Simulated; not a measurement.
# What HF and r²SCAN cost for C2OTe

C2OTe (SMILES [C]1[c-]2o[te+]21) has 4 atoms, and is taken here as neutral and with spin multiplicity 1. A run at the r²SCAN-D4/def2-SVP level (68 basis functions) took 1.7 s, on 1 thread of an Arm Neoverse V1. Every run below took under ten seconds.

Neighbour distances: Te–O 2.10 Å, C–Te 2.19 to 2.40 Å, C–O 1.27 Å, C–C 1.28 Å. Single points, run with an electronic-structure code. Each run used 1 thread of an Arm Neoverse V1.

| Method | Basis | Energy (hartree) | Wall time | Notes |
| --- | --- | --- | --- | --- |
| r²SCAN-D4 | def2-SVP (68 functions) | −419.13782 | 1.7 s | no search from other starts; core potential |
| HF | STO-3G (42 functions) | −6695.52378 | 0.46 s |  |

No ratio is drawn from the two times, since the runs differ in settings.

The r²SCAN-D4/def2-SVP run was launched with `dft run input.yaml --threads 1 --pin off --max-ram 2610MiB --events-out events.jsonl --progress --plain --runs-dir runs`.

Each time is the wall time of a single run on a shared host, where other jobs can slow it. The times of the program are those of a development build of December 2026. Unless noted, its times include a search for a lower state from other starts. The results hold for the settings shown, and need not be converged.
